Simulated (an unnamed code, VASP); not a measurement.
# Timings for GaAlN2: PBE, HSE06 and more

The system is a crystal of composition GaAlN2. A run at the HSE06 level (8 atoms, 6×4×4 k mesh) finished in 2.0 min in the unnamed code, on one NVIDIA H100 GPU and 2 threads of an AMD EPYC 7R13 (Zen 3).

Cell: 8 atoms, space group Pmn2_1, edges of 3.144, 5.445 and 5.087 Å, angles of 90°, 10.89 Å³ per atom. Single points with forces and stress, run with the unnamed code. Settings: no spin polarisation.

| Method | Basis | k mesh | Gap (eV) | Pressure (GPa) | Largest force (eV/Å) | Wall time | Hardware | Notes |
| --- | --- | --- | --- | --- | --- | --- | --- | --- |
| PBE | PAW, 420 eV | 8×6×6 | 2.95 | 5.5 | 0.078 | 13 s | 2 threads, AMD EPYC 7R13 (Zen 3) | also bands on a path and fields on a grid |
| r²SCAN | PAW, 500 eV | 6×4×4 | 3.45 | 0.0 | 0.002 | 9.6 s | 2 threads, Arm Neoverse V2 |  |
| HSE06 | PAW, 420 eV | 6×4×4 | 4.26 | −0.3 | 0.029 | 2.0 min | 1 × NVIDIA H100 + 2 threads, AMD EPYC 7R13 (Zen 3) | also bands on a path |
| PBE0 | PAW, 420 eV | 6×4×4 | 4.97 | −0.5 | 0.030 | 43 s | 1 × NVIDIA H100 + 2 threads, AMD EPYC 7R13 (Zen 3) | also bands on a path and fields on a grid |

No ratio to PBE is drawn for r²SCAN, HSE06 or PBE0, since the runs differ in hardware and settings.

Starting cell: 8 atoms, space group Pmn2_1, edges of 3.164, 6.329 and 4.474 Å, angles of 90°, 11.20 Å³ per atom. Relaxation of cell and atoms, run with VASP 6.6.1. Settings: plane waves to 660 eV with PAW (Al, Ga_d, N); an 8×4×6 k mesh; no spin polarisation. r²SCAN result: relaxed volume 10.91 Å³/atom, gap 3.22 eV.

r²SCAN includes a first relaxation with PBE.

Each step of the r²SCAN (VASP) run was launched with `mpirun -np 1 vasp_std > vasp.out`.

Each time is the wall time of a single run on a host shared with other jobs, which makes it rough. Other jobs may have used the GPU too. The unnamed code was a development build of December 2026, and later builds may differ in speed. Gaps are read on the k mesh, which can miss the band edges. The results hold for the settings shown, and need not be converged.
